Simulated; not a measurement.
# NbO4 at 11 levels of theory: results, times and hardware

NbO4 has 5 atoms, and is taken here with a charge of −3 and with spin multiplicity 1. A run at the CCSD(T)/def2-TZVPD level (200 basis functions) took 4.7 min, on 4 threads of an Intel Xeon at 2.5 GHz, building on an earlier run.

Neighbour distances: Nb–O 1.90 Å. Single points, computed with an electronic-structure code. Settings: no search from other starts. Hardware for each run: 4 threads of an Intel Xeon at 2.5 GHz.

| Method | Basis | Energy (hartree) | Correlation energy (hartree) | HOMO–LUMO gap (eV) | Wall time | Notes |
| --- | --- | --- | --- | --- | --- | --- |
| PBE-D4 | def2-TZVPD (200 functions) | −357.64191 | – | 1.11 | 5.5 s | core potential; started from an earlier run |
| revPBE-D4 | def2-TZVPD (200 functions) | −357.88166 | – | 1.06 | 6.5 s | core potential; started from an earlier run |
| B97M-V | def2-TZVPD (200 functions) | −357.80356 | – | 1.25 | 14 s | core potential; started from an earlier run |
| r²SCAN-D4 | def2-TZVPD (200 functions) | −357.78761 | – | 1.57 | 8.5 s | core potential; started from an earlier run |
| HF | STO-3G (47 functions) | −4010.35010 | – | 15.28 | 1.9 s |  |
| BHLYP-D4 | def2-TZVPD (200 functions) | −357.59673 | – | 4.34 | 11 s | core potential; started from an earlier run |
| r²SCANh-D4 | def2-TZVPD (200 functions) | −357.73307 | – | 2.17 | 11 s | core potential; started from an earlier run |
| ωB97X-V | def2-TZVPD (200 functions) | −357.73033 | – | 6.08 | 18 s | core potential; started from an earlier run |
| B2PLYP | def2-TZVPD (200 functions) | −357.62737 | – | – | 16 s | 4 frozen orbitals; core potential; started from an earlier run |
| RPA@PBE | def2-TZVPD (200 functions) | −357.67210 | −2.09580 | – | 16 s | 4 frozen orbitals; core potential; started from an earlier run |
| CCSD(T) | def2-TZVPD (200 functions) | −357.16982 | −1.48505 | – | 4.7 min | 4 frozen orbitals; core potential; started from an earlier run |

No ratio to PBE-D4/def2-TZVPD is drawn for the higher levels, because of a start from an earlier run. The highest filled level lies above zero in at least one run, where the extra charge is then held only by the finite basis.

The CCSD(T)/def2-TZVPD run was launched with `dft run in.yaml --threads 4 --pin off --events-out ev --progress --plain --max-ram 3916MiB`.

Each time is the wall time of a single run on a shared host, where other jobs can slow it. The times of the program are those of a development build of December 2026. Results belong to these settings; their convergence is not shown here.
